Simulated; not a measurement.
Timings for C6H6SSi: r²SCAN, CCSD(T) and more

C6H6SSi (SMILES C#CC1=C[SiH2]SC=C1) has 14 atoms, and is taken here as neutral and with spin multiplicity 1. A run at the CCSD(T)/def2-SVP level (150 basis functions) needed 29 s, on 4 threads of an Arm Neoverse V2.

Neighbour distances include: Si–S 2.19 Å, C–S 1.75 Å, Si–C 1.86 Å, C–C 1.23 to 1.47 Å. Single points, computed with an electronic-structure code. Each one ran with 4 threads of an Arm Neoverse V2.

Method   Basis                       Energy (hartree)  Correlation energy (hartree)  Wall time  Notes
MP2      def2-TZVPP (354 functions)  −918.41286        −1.22107                      12 s       16 frozen orbitals
CCSD(T)  def2-SVP (150 functions)    −917.79849        −1.10125                      29 s       16 frozen orbitals

No cost ratio is given, since the runs differ in settings.

Another geometry was used too. Neighbour distances include: Si–S 2.17 Å, C–S 1.73 Å, Si–C 1.85 Å, C–C 1.20 to 1.44 Å. Single point, run with an electronic-structure code. Settings: def2-SVP (150 functions); no search from other starts. r²SCAN-D4 took 1.9 s on 4 threads of an Arm Neoverse V2. Result: energy −919.27875 hartree.

The CCSD(T)/def2-SVP run was launched with:
    dft run input.yaml --threads 4 --pin off --max-ram 7830MiB --events-out events.jsonl --progress --plain --runs-dir runs

Times are wall-clock times, each measured once on a host shared with other jobs, which makes it rough. The times of the program are those of a development build of December 2026. Unless noted, its times include a search for a lower state from other starts. Results belong to these settings; their convergence is not shown here.
